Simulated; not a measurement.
Timings for Al3N3H12: PBE, CCSD(T) and more

Al3N3H12 has 18 atoms, and is taken here with a charge of +1 and with spin multiplicity 2. A run at the CCSD(T)/def2-SVP level (156 basis functions) needed 3.2 min, on 4 threads of an Arm Neoverse V1, building on an earlier run. Every run below took under five minutes.

Neighbour distances: Al–N 1.97 Å, Al–H 1.60 to 1.61 Å, N–H 1.03 Å. Single points, computed with an electronic-structure code. Settings: unrestricted; no search from other starts. Hardware for each run: 4 threads of an Arm Neoverse V1.

Method             Basis                      Energy (hartree)  Correlation energy (hartree)  Wall time  Notes
PBE-D4             def2-TZVP (276 functions)  −898.10510        –                             9.0 s      started from an earlier run
r²SCAN-D3(BJ)-ATM  6-31G (90 functions)       −898.30930        –                             7.0 s      also forces
PBE0-D4            def2-TZVP (276 functions)  −898.17449        –                             20 s
r²SCANh-D4         def2-TZVP (276 functions)  −898.53245        –                             28 s       started from an earlier run
CCSD(T)            def2-SVP (156 functions)   −896.42470        −0.83773                      3.2 min    18 frozen orbitals; started from an earlier run

No ratio to PBE-D4/def2-TZVP is drawn for the higher levels, because of different settings or a start from an earlier run.

The CCSD(T)/def2-SVP run was launched with:
    dft run in.yaml --threads 4 --pin off --events-out ev --progress --plain --max-ram 4787MiB

Each time is the wall time of a single run on a host shared with other jobs, which makes it rough. The program was a development build of December 2026, and later builds may differ in speed. Results belong to these settings; their convergence is not shown here.
